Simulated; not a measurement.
# The cost of calculations on CH5ClSi2

CH5ClSi2 has 9 atoms, and is taken here as neutral and with spin multiplicity 1. A run at the CCSD(T)/def2-SVP level (93 basis functions) took 2.2 s, on 1 thread of an AMD EPYC 9R45 (Zen 5).

Neighbour distances include: Si–Cl 2.06 Å, Si–Si 2.32 Å, Si–C 1.71 Å, Si–H 1.49 Å. Single points, computed with an electronic-structure code. Settings: def2-SVP (93 functions). Each one ran with 1 thread of an AMD EPYC 9R45 (Zen 5).

| Method | Energy (hartree) | Correlation energy (hartree) | Wall time | Notes |
| --- | --- | --- | --- | --- |
| BLYP | −1079.88882 | – | 0.76 s |  |
| PBE | −1079.38373 | – | 0.72 s |  |
| r²SCAN | −1079.82697 | – | 1.5 s |  |
| HF | −1077.77278 | – | 0.38 s |  |
| B3LYP | −1079.98738 | – | 0.98 s |  |
| PBE0-D4 | −1079.49361 | – | 0.98 s |  |
| ωB97M-V | −1079.83557 | – | 4.2 s |  |
| B2PLYP | −1079.47581 | – | 1.6 s | 16 frozen orbitals |
| MP2 | −1078.23676 | −0.46398 | 0.54 s | 16 frozen orbitals |
| RPA@PBE | −1078.55393 | −0.82067 | 1.5 s | 16 frozen orbitals |
| CCSD(T) | −1078.31052 | −0.53774 | 2.2 s | 16 frozen orbitals |

With matching settings and hardware, ωB97M-V took about 2.9 times as long as r²SCAN, and B2PLYP about 1.1 times. No ratio to r²SCAN is drawn for the other higher levels, because of different settings, searches for a lower state or a very short run. MP2 gives 86 % of the correlation energy of CCSD(T).

The CCSD(T) run was launched with `dft run job.yaml --threads 1 --pin off --max-ram 3480MiB --events-out events.jsonl --progress --plain --runs-dir runs`.

Times are wall-clock times, each measured once on a host shared with other jobs, which makes it rough. The program was a development build of December 2026, and later builds may differ in speed. Unless noted, its times include a search for a lower state from other starts. The results hold for the settings shown, and need not be converged.
